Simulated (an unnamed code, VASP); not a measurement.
Mg63Si31: PBEsol and HSE06

The system is a supercell of composition Mg63Si31. A run at the HSE06 level (94 atoms, 1×1×1 shifted k mesh) needed 79 s in the unnamed code, on one NVIDIA H100 GPU and 4 threads of an AMD EPYC 7R13 (Zen 3).

Cell: 94 atoms, edges of 12.649 Å, angles of 90°, 21.53 Å³ per atom. Single point with forces, populations, fields on a grid and analysis of states, run with the unnamed code. Settings: plane waves to 420 eV with PAW; a 1×1×1 shifted k mesh; no spin polarisation; symmetry off. HSE06 took 79 s on one NVIDIA H100 GPU and 4 threads of an AMD EPYC 7R13 (Zen 3). Result: gap 1.05 eV, largest force 0.060 eV/Å.

The cell is the same as above. Single point with forces, stress and fields on a grid, run with VASP 6.6.1. Settings: plane waves to 520 eV with PAW (Mg, Si); a 1×1×1 shifted k mesh; no spin polarisation; symmetry off; PBEsol. Result: gap 0.53 eV, pressure −0.1 GPa, largest force 0.093 eV/Å.

The HSE06 run was launched with:
    dft run in.yaml --threads 4 --pin off --max-ram 61750MiB --runs-dir r --events-out ev --progress --plain --backend cuda --devices 0, --max-vram 37GiB

Times are wall-clock times, each measured once on a host shared with other jobs, which makes it rough. Other jobs may have used the GPU too. The unnamed code was a development build of December 2026, and later builds may differ in speed. Gaps lie between the cell's highest filled and lowest empty level on the k mesh. The results hold for the settings shown, and need not be converged.
